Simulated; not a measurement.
# C36H14S12: results and run times by method

C36H14S12 has 62 atoms, and is taken here with a charge of +1 and with spin multiplicity 2. A run at the PBE0-D4/def2-SVP level (790 basis functions) finished in 35 s, on one NVIDIA H100 GPU and 5 threads of an AMD EPYC 7R13 (Zen 3).

Neighbour distances: C–S 1.74 to 1.77 Å, C–C 1.38 to 1.44 Å, C–H 1.10 Å. Single points, run with an electronic-structure code. Settings: def2-SVP (790 functions); unrestricted; no search from other starts; density fitting. Hardware for each run: one NVIDIA H100 GPU and 5 threads of an AMD EPYC 7R13 (Zen 3).

| Method | Energy (hartree) | Wall time | Notes |
| --- | --- | --- | --- |
| PBE-D4 | −6152.32360 | 17 s | started from an earlier run |
| PBE0-D4 | −6152.73122 | 35 s |  |

No ratio is drawn from the two times, since the runs differ in settings.

The PBE0-D4 run was launched with `dft run in.yaml --threads 5 --pin off --events-out ev --progress --plain --max-ram 66560MiB --backend cuda --devices 0, --max-vram 37GiB`.

Each time is the wall time of a single run on a host shared with other jobs, which makes it rough. Other jobs may have used the GPU too. The program was a development build of December 2026, and later builds may differ in speed. Results belong to these settings; their convergence is not shown here.
